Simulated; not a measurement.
# The cost of calculations on CHAlNNa

CHAlNNa has 5 atoms, and is taken here as neutral and with spin multiplicity 1. A run at the r²SCAN-D4/def2-SVP level (66 basis functions) finished in 3.6 s, on 1 thread of an Intel Xeon at 2.5 GHz (Skylake/Cascade Lake).

Neighbour distances include: Na–Al 2.84 Å, Al–N 1.87 Å, Na–N 2.63 Å, Na–C 2.38 Å. Single points, computed with an electronic-structure code. Each one ran with 1 thread of an Intel Xeon at 2.5 GHz (Skylake/Cascade Lake).

| Method | Basis | Energy (hartree) | Wall time | Notes |
| --- | --- | --- | --- | --- |
| r²SCAN-D4 | def2-SVP (66 functions) | −497.79046 | 3.6 s | no search from other starts |
| HF | STO-3G (29 functions) | −490.48499 | 0.51 s |  |

No cost ratio is given, since the runs differ in settings.

The r²SCAN-D4/def2-SVP run was launched with `dft run input.yaml --threads 1 --pin off --max-ram 2610MiB --events-out events.jsonl --progress --plain --runs-dir runs`.

Times are wall-clock times, each measured once on a shared host, where other jobs can slow it. The times of the program are those of a development build of December 2026. Unless noted, its times include a search for a lower state from other starts. Results belong to these settings; their convergence is not shown here.
